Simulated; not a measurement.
# Timings for SnF3: PBE and r²SCAN

The system is a crystal of composition SnF3. A relaxation of cell and atoms at the r²SCAN level (8 atoms, 4×4×4 k mesh) took 74 s, on 1 thread of a virtual AMD Turin (Zen 5). Every run below took under five minutes.

Starting cell: 8 atoms, space group Pm-3n, edges of 5.293 Å, angles of 90°, 18.53 Å³ per atom. Relaxations of cell and atoms, computed with an electronic-structure code. Settings: a 4×4×4 k mesh; no spin polarisation.
- PBE (plane waves to 420 eV with PAW): 27 s on 1 thread of an Arm Neoverse V1; relaxed volume 11.38 Å³/atom, no gap
- r²SCAN (plane waves to 500 eV with PAW): 74 s on 1 thread of a virtual AMD Turin (Zen 5); relaxed volume 10.76 Å³/atom, no gap

No cost ratio is given, since the runs differ in hardware and settings.

The r²SCAN run was launched with `dft run input.yaml --threads 1 --pin off --max-ram 3072MiB --backend cpu --events-out ev --progress --plain --runs-dir out`.

Times are wall-clock times, each measured once on a shared host, where other jobs can slow it. The times of the program are those of a development build of December 2026. Results belong to these settings; their convergence is not shown here.
